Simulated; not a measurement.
# The cost of calculations on C2HFKNa

C2HFKNa has 6 atoms, and is taken here as neutral and with spin multiplicity 1. A run at the r²SCAN-D4/def2-SVP level (86 basis functions) needed 2.2 s, on 2 threads of an Arm Neoverse V1. Every run below took under ten seconds.

Neighbour distances include: K–Na 3.18 Å, K–F 2.16 Å, K–C 2.62 to 3.04 Å, Na–F 1.89 Å. Single points, run with an electronic-structure code. Each one ran with 2 threads of an Arm Neoverse V1.
- r²SCAN-D4 (def2-SVP, 86 functions; no search from other starts): 2.2 s; energy −938.46689 hartree
- HF (STO-3G, 38 functions): 0.18 s; energy −926.30380 hartree

No ratio is drawn from the two times, since the runs differ in settings.

The r²SCAN-D4/def2-SVP run was launched with `dft run input.yaml --threads 2 --pin off --max-ram 4350MiB --events-out events.jsonl --progress --plain --runs-dir runs`.

Each time is the wall time of a single run on a host shared with other jobs, which makes it rough. The program was a development build of December 2026, and later builds may differ in speed. Unless noted, its times include a search for a lower state from other starts. Results belong to these settings; their convergence is not shown here.
